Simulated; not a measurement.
# WGe2 at 5 levels of theory: results, times and hardware

The system is a crystal of composition WGe2. A relaxation of cell and atoms at the HSE06 level (3 atoms, 6×6×6 k mesh) finished in 1.8 min, on one NVIDIA H100 GPU and 2 threads of an AMD EPYC 7R13 (Zen 3).

Starting cell: 3 atoms, space group I4/mmm, edges of 4.721 Å, angles of 138.8°, 138.8° and 59.6°, 15.05 Å³ per atom. Relaxations of cell and atoms, computed with an electronic-structure code. Settings: no spin polarisation.
- PBE (plane waves to 420 eV with PAW; 11×11×11 mesh): 25 s on 1 thread of an Intel Xeon at 2.3 GHz; relaxed volume 15.44 Å³/atom, no gap
- PBEsol (plane waves to 420 eV with PAW; 11×11×11 mesh): 28 s on 1 thread of an Intel Xeon at 2.3 GHz; relaxed volume 14.91 Å³/atom, no gap
- r²SCAN (plane waves to 500 eV with PAW; 11×11×11 mesh; also fields on a grid): 60 s on 2 threads of an AMD EPYC 7R43 (Zen 3); relaxed volume 15.05 Å³/atom, no gap
- HSE06 (plane waves to 420 eV with PAW; 6×6×6 mesh): 1.8 min on one NVIDIA H100 GPU and 2 threads of an AMD EPYC 7R13 (Zen 3); relaxed volume 14.93 Å³/atom, no gap
- PBE0 (plane waves to 420 eV with PAW; 6×6×6 mesh): 2.6 min on one NVIDIA H100 GPU and 2 threads of an AMD EPYC 7R13 (Zen 3); relaxed volume 14.90 Å³/atom, no gap

No ratio to PBE is drawn for r²SCAN, HSE06 or PBE0, since the runs differ in hardware and settings.

The r²SCAN run was launched with `dft run input.yaml --threads 2 --pin off --max-ram 5632MiB --backend cpu --events-out ev --progress --plain --runs-dir out`.

Times are wall-clock times, each measured once on a host shared with other jobs, which makes it rough. Other jobs may have used the GPU too. The program was a development build of December 2026, and later builds may differ in speed. The results hold for the settings shown, and need not be converged.
